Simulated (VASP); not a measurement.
# CrAs2 at 3 levels of theory: results, times and hardware

The system is a crystal of composition CrAs2. A run at the r²SCAN level (6 atoms, 5×5×3 k mesh) needed 7.3 min in VASP, with 1 MPI rank on an Intel Xeon Platinum 8259CL (Cascade Lake).

Cell: 6 atoms, space group P4/nmm, edges of 3.709, 3.709 and 7.596 Å, angles of 90°, 17.42 Å³ per atom. Single points with forces and stress, computed with VASP 6.6.1. Settings: plane waves to 520 eV with PAW (As, Cr_pv); no spin polarisation. Hardware for each run: 1 MPI rank on an Intel Xeon Platinum 8259CL (Cascade Lake).

| Method | k mesh | Gap (eV) | Pressure (GPa) | Largest force (eV/Å) | Wall time |
| --- | --- | --- | --- | --- | --- |
| LDA | 5×5×3 | none | −12.2 | 1.547 | 56 s |
| RPBE | 5×5×3 | none | −2.9 | 1.727 | 54 s |
| r²SCAN | 5×5×3 | none | −7.7 | 1.773 | 7.3 min |
| r²SCAN | 7×7×4 | none | −7.9 | 1.791 | 13 min |

No ratio to LDA is drawn for r²SCAN (5×5×3 mesh) or r²SCAN (7×7×4 mesh), since the runs differ in settings. The forces show that the atoms are well away from equilibrium. The times of r²SCAN (5×5×3 mesh) and r²SCAN (7×7×4 mesh) include a first step with PBE, which took 56 s and 2.2 min.

Each step of the r²SCAN (5×5×3 mesh) run was launched with `mpirun -np 1 vasp_std > vasp.out`.

Times are wall-clock times, each measured once on a host shared with other jobs, which makes it rough. Results belong to these settings; their convergence is not shown here.
